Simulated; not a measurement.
Timings for BeSe: PBE, CCSDT(Q) and more

BeSe has 2 atoms, and is taken here with a charge of −1 and with spin multiplicity 4, which need not be its ground state. A run at the CCSDT(Q)/aug-cc-pVDZ level (59 basis functions) took 63 s, on 1 thread of an AMD EPYC 9B14.

Neighbour distances: Be–Se 1.95 Å. Single points, run with an electronic-structure code. Settings: aug-cc-pVDZ (59 functions). Each run used 1 thread of an AMD EPYC 9B14.

Method     Energy (hartree)  Correlation energy (hartree)  Wall time  Notes
PBE        −2415.81595       –                             9.0 s      unrestricted
r²SCAN     −2416.18844       –                             20 s       unrestricted; also forces
HF         −2414.41704       –                             5.5 s      unrestricted
B3LYP      −2416.24865       –                             15 s       unrestricted
CAM-B3LYP  −2416.31039       –                             13 s       unrestricted
PBE0       −2415.89899       –                             15 s       unrestricted; also forces
PBE-QIDH   −2415.51566       –                             9.0 s      15 frozen orbitals; unrestricted
MP2        −2414.55360       −0.14013                      14 s       9 frozen orbitals; restricted open-shell; also forces
RPA@PBE    −2414.63987       −0.24162                      25 s       15 frozen orbitals; unrestricted
CCSD(T)    −2414.55924       −0.14220                      32 s       15 frozen orbitals; unrestricted; also forces
CCSDT(Q)   −2414.56300       −0.14596                      63 s       15 frozen orbitals; unrestricted

No ratio to PBE is drawn for the higher levels, because of different settings or searches for a lower state. The highest filled level lies above zero in at least one run, where the extra charge is then held only by the finite basis. CCSDT(Q) lies 3.76 millihartree below CCSD(T). The T1 diagnostic reaches 0.067, so coupled cluster is less dependable here than usual.

The CCSDT(Q) run was launched with:
    dft run in.yaml --threads 1 --pin off --events-out ev --progress --plain --max-ram 2393MiB

Each time is the wall time of a single run on a shared host, where other jobs can slow it. The program was a development build of December 2026, and later builds may differ in speed. Unless noted, its times include a search for a lower state from other starts. The results hold for the settings shown, and need not be converged.
